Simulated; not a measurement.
# CH4FNOSi at 11 levels of theory: results, times and hardware

CH4FNOSi (SMILES OC1(F)N[SiH2]1) has 9 atoms, and is taken here as neutral and with spin multiplicity 1. A run at the CCSD(T)/def2-TZVPP level (222 basis functions) finished in 2.7 min, on 2 threads of an Arm Neoverse V1. Every run below took under five minutes.

Neighbour distances include: Si–N 1.73 Å, Si–C 1.85 Å, C–F 1.38 Å, C–O 1.36 Å. Single points, computed with an electronic-structure code. Each one ran with 2 threads of an Arm Neoverse V1.

| Method | Basis | Energy (hartree) | Correlation energy (hartree) | HOMO–LUMO gap (eV) | Dipole (D) | Wall time | Notes |
| --- | --- | --- | --- | --- | --- | --- | --- |
| LDA | def2-TZVPP (222 functions) | −556.78931 | – | 4.55 | – | 1.6 s |  |
| revPBE-D4 | def2-TZVPP (222 functions) | −559.78916 | – | 4.58 | – | 2.8 s |  |
| B97M-V | def2-TZVPP (222 functions) | −559.76991 | – | 5.04 | – | 12 s |  |
| r²SCAN-D4 | def2-TZVPP (222 functions) | −559.75997 | – | 5.11 | 1.88 | 6.5 s | also forces |
| CAM-B3LYP-D4 | def2-TZVPP (222 functions) | −559.83585 | – | 9.04 | – | 4.3 s |  |
| HSE06-D4 | def2-TZVPP (222 functions) | −559.49575 | – | 5.92 | – | 4.2 s |  |
| PBE0-D4 | def2-TZVPP (222 functions) | −559.51469 | – | 6.70 | – | 3.7 s |  |
| PBE-QIDH | def2-TZVPP (222 functions) | −559.38472 | – | – | – | 8.0 s | 9 frozen orbitals |
| MP2 | def2-QZVPP (418 functions) | −559.03579 | −1.05250 | – | – | 28 s | 9 frozen orbitals |
| RPA@PBE | def2-TZVPP (222 functions) | −559.42621 | −1.53050 | – | – | 7.0 s | 9 frozen orbitals |
| CCSD(T) | def2-TZVPP (222 functions) | −558.99784 | −1.03592 | – | – | 2.7 min | 9 frozen orbitals |

On like hardware and at like settings, PBE-QIDH/def2-TZVPP took about 4.9 times as long as LDA/def2-TZVPP, RPA@PBE/def2-TZVPP about 4.3 times and CCSD(T)/def2-TZVPP about 99 times. No ratio to LDA/def2-TZVPP is drawn for r²SCAN-D4/def2-TZVPP or MP2/def2-QZVPP, since the runs differ in settings.

The CCSD(T)/def2-TZVPP run was launched with `dft run in.yaml --threads 2 --pin off --events-out ev --progress --plain --max-ram 4352MiB`.

Each time is the wall time of a single run on a host shared with other jobs, which makes it rough. The program was a development build of December 2026, and later builds may differ in speed. Unless noted, its times include a search for a lower state from other starts. Results belong to these settings; their convergence is not shown here.
